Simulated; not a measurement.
# What PBE and CCSD(T) cost for PS

PS has 2 atoms, and is taken here as neutral and with spin multiplicity 2. A run at the CCSD(T)/def2-QZVPP level (140 basis functions) needed 35 s, on 4 threads of an AMD EPYC 7R43 (Zen 3). Every run below took under five minutes.

Neighbour distances: P–S 2.14 Å. Single points, run with an electronic-structure code.

| Method | Basis | Energy (hartree) | Correlation energy (hartree) | Wall time | Hardware | Notes |
| --- | --- | --- | --- | --- | --- | --- |
| BLYP | def2-QZVPP (140 functions) | −739.56556 | – | 8.0 s | 1 thread, AMD EPYC 7R43 (Zen 3) | unrestricted |
| PBE | def2-QZVPP (140 functions) | −739.22649 | – | 6.5 s | 1 thread, AMD EPYC 7R43 (Zen 3) | unrestricted |
| B97M-V | def2-QZVPP (140 functions) | −739.34695 | – | 18 s | 1 thread, AMD EPYC 7R43 (Zen 3) | unrestricted |
| r²SCAN | def2-QZVPP (140 functions) | −739.48977 | – | 18 s | 1 thread, AMD EPYC 7R43 (Zen 3) | unrestricted |
| HF | def2-QZVPP (140 functions) | −738.29034 | – | 11 s | 1 thread, AMD EPYC 7R43 (Zen 3) | unrestricted |
| B3LYP | def2-QZVPP (140 functions) | −739.58196 | – | 7.0 s | 1 thread, AMD EPYC 7R43 (Zen 3) | unrestricted |
| PBE0 | def2-QZVPP (140 functions) | −739.27068 | – | 7.5 s | 1 thread, AMD EPYC 7R43 (Zen 3) | unrestricted |
| ωB97M-V | def2-QZVPP (140 functions) | −739.49577 | – | 20 s | 1 thread, AMD EPYC 7R43 (Zen 3) | unrestricted |
| B2PLYP | def2-QZVPP (140 functions) | −739.29731 | – | 12 s | 1 thread, AMD EPYC 7R43 (Zen 3) | 10 frozen orbitals; unrestricted |
| MRCISD+Q(5,5) | 6-31G (26 functions) | −738.27574 | – | 1.4 s | 1 thread, Arm Neoverse V2 | frozen core; restricted open-shell |
| CCSD(T) | def2-QZVPP (140 functions) | −738.63118 | −0.34083 | 35 s | 4 threads, AMD EPYC 7R43 (Zen 3) | 10 frozen orbitals; unrestricted |
| CCSDT(Q) | 6-31G (26 functions) | −738.27781 | −0.14284 | 4.9 s | 1 thread, Arm Neoverse V2 | 10 frozen orbitals; restricted open-shell |
| CCSDTQ | 6-31G (26 functions) | −738.27790 | −0.14293 | 46 s | 1 thread, Arm Neoverse V2 | 10 frozen orbitals; restricted open-shell |
| full CI | 6-31G (26 functions) | −738.27816 | – | 3.6 min | 1 thread, Arm Neoverse V2 | 10 frozen orbitals; restricted open-shell |

No ratio to PBE/def2-QZVPP is drawn for the higher levels, because of different hardware or settings or searches for a lower state. ⟨S²⟩ of the unrestricted determinant reaches 1.53, against 0.75 for a pure spin state. The T1 diagnostic reaches 0.088, so coupled cluster is less dependable here than usual.

Neighbour distances at the start: P–S 1.89 Å. Geometry optimisations, computed with an electronic-structure code. Settings: def2-TZVPP (84 functions); unrestricted.

| Method | Energy (hartree) | Correlation energy (hartree) | Dipole (D) | Wall time | Hardware | Notes |
| --- | --- | --- | --- | --- | --- | --- |
| PBE-D4 | −739.22268 | – | 0.56 | 9.5 s | 2 threads, Intel Xeon at 2.5 GHz (Skylake/Cascade Lake) |  |
| r²SCAN-D4 | −739.49026 | – | 0.59 | 18 s | 2 threads, Intel Xeon at 2.5 GHz (Skylake/Cascade Lake) |  |
| B3LYP-D4 | −739.58196 | – | 0.69 | 16 s | 2 threads, Intel Xeon at 2.5 GHz (Skylake/Cascade Lake) |  |
| B2PLYP | −739.29760 | – | – | 38 s | 2 threads, Intel Xeon at 2.5 GHz (Skylake/Cascade Lake) | 10 frozen orbitals |
| MP2 | −738.55988 | −0.28242 | – | 52 s | 1 thread, Intel Xeon at 2.5 GHz (Skylake/Cascade Lake) | 10 frozen orbitals |

No ratio to PBE-D4 is drawn for the higher levels, because of different hardware or settings or possibly different numbers of steps.

The CCSD(T)/def2-QZVPP run was launched with `dft run in.yaml --threads 4 --pin off --events-out ev --progress --plain --max-ram 9574MiB`.

Each time is the wall time of a single run on a host shared with other jobs, which makes it rough. The times of the program are those of a development build of December 2026. Unless noted, its times include a search for a lower state from other starts. Results belong to these settings; their convergence is not shown here.
